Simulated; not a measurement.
# BSiNH5F3: results and run times by method

BSiNH5F3 (SMILES [NH3+][BH2-][Si](F)(F)F) has 11 atoms, and is taken here as neutral and with spin multiplicity 1. A run at the CCSD(T)/def2-SVP level (113 basis functions) took 14 s, on 2 threads of an Intel Xeon Platinum 8259CL (Cascade Lake). Every run below took under a minute.

Neighbour distances include: Si–F 1.61 to 1.64 Å, B–Si 1.98 Å, B–N 1.63 Å, N–H 1.02 Å. Single points, run with an electronic-structure code. Each run used 2 threads of an Intel Xeon Platinum 8259CL (Cascade Lake).
- PBE0 (def2-SVPD, 173 functions; also forces): 6.0 s; energy −670.98572 hartree, HOMO–LUMO gap 7.44 eV, dipole 6.78 D
- MP2 (def2-TZVPP, 267 functions; 10 frozen orbitals): 7.8 s; energy −670.91678 hartree, correlation energy −1.21381 hartree
- CCSD(T) (def2-SVP, 113 functions; 10 frozen orbitals): 14 s; energy −670.09473 hartree, correlation energy −0.98676 hartree

No ratio to PBE0/def2-SVPD is drawn for MP2/def2-TZVPP or CCSD(T)/def2-SVP, since the runs differ in settings.

Another geometry was used too. Neighbour distances include: Si–F 1.60 to 1.62 Å, B–Si 1.94 Å, B–N 1.65 Å, N–H 1.02 Å. Single point, computed with an electronic-structure code. Settings: def2-SVP (113 functions); no search from other starts. r²SCAN-D4 took 2.4 s on 2 threads of an Intel Xeon Platinum 8259CL (Cascade Lake). Result: energy −671.24895 hartree, HOMO–LUMO gap 6.83 eV.

The CCSD(T)/def2-SVP run was launched with `dft run input.yaml --threads 2 --pin off --max-ram 5220MiB --events-out events.jsonl --progress --plain --runs-dir runs`.

Each time is the wall time of a single run on a shared host, where other jobs can slow it. The times of the program are those of a development build of December 2026. Unless noted, its times include a search for a lower state from other starts. The results hold for the settings shown, and need not be converged.
